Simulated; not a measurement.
# BGeSiH7 at 2 levels of theory: results, times and hardware

BGeSiH7 (SMILES [BH3-][GeH+][SiH3]) has 10 atoms, and is taken here as neutral and with spin multiplicity 1. A run at the r²SCAN-D4/def2-SVP level (99 basis functions) needed 1.2 s, on 2 threads of an Intel Xeon 6975P-C (Granite Rapids).

Neighbour distances include: Ge–Si 2.43 Å, B–Ge 2.08 Å, Ge–H 1.62 Å, Si–H 1.47 Å. Single points, computed with an electronic-structure code. Hardware for each run: 2 threads of an Intel Xeon 6975P-C (Granite Rapids).
- r²SCAN-D4 (def2-SVP, 99 functions; no search from other starts): 1.2 s; energy −2395.05457 hartree, HOMO–LUMO gap 2.83 eV
- HF (STO-3G, 39 functions): 0.18 s; energy −2365.73629 hartree

No cost ratio is given, since the runs differ in settings.

The r²SCAN-D4/def2-SVP run was launched with `dft run input.yaml --threads 2 --pin off --max-ram 4350MiB --events-out events.jsonl --progress --plain --runs-dir runs`.

Each time is the wall time of a single run on a host shared with other jobs, which makes it rough. The times of the program are those of a development build of December 2026. Unless noted, its times include a search for a lower state from other starts. The results hold for the settings shown, and need not be converged.
